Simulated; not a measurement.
# CdZn3O4 at 2 levels of theory: results, times and hardware

The system is a crystal of composition CdZn3O4. A run at the r²SCAN level (8 atoms, 6×6×6 k mesh) took 7.5 s, on 2 threads of an Arm Neoverse V2. Every run below took under ten seconds.

Cell: 8 atoms, space group Pm-3m, edges of 4.408 Å, angles of 90°, 10.71 Å³ per atom. Single points with forces, stress and bands on a path, computed with an electronic-structure code. Settings: a 6×6×6 k mesh; no spin polarisation. Hardware for each run: 2 threads of an Arm Neoverse V2.

| Method | Basis | Gap (eV) | Pressure (GPa) | Wall time |
| --- | --- | --- | --- | --- |
| PBE | PAW, 420 eV | none | 6.9 | 2.7 s |
| r²SCAN | PAW, 500 eV | 0.09 | 0.0 | 7.5 s |

No cost ratio is given, since the runs differ in settings.

The r²SCAN run was launched with `dft run input.yaml --threads 2 --pin off --max-ram 3686MiB --backend cpu --events-out ev --progress --plain --runs-dir out`.

Each time is the wall time of a single run on a shared host, where other jobs can slow it. The program was a development build of December 2026, and later builds may differ in speed. Gaps are read on the k mesh, which can miss the band edges. Results belong to these settings; their convergence is not shown here.
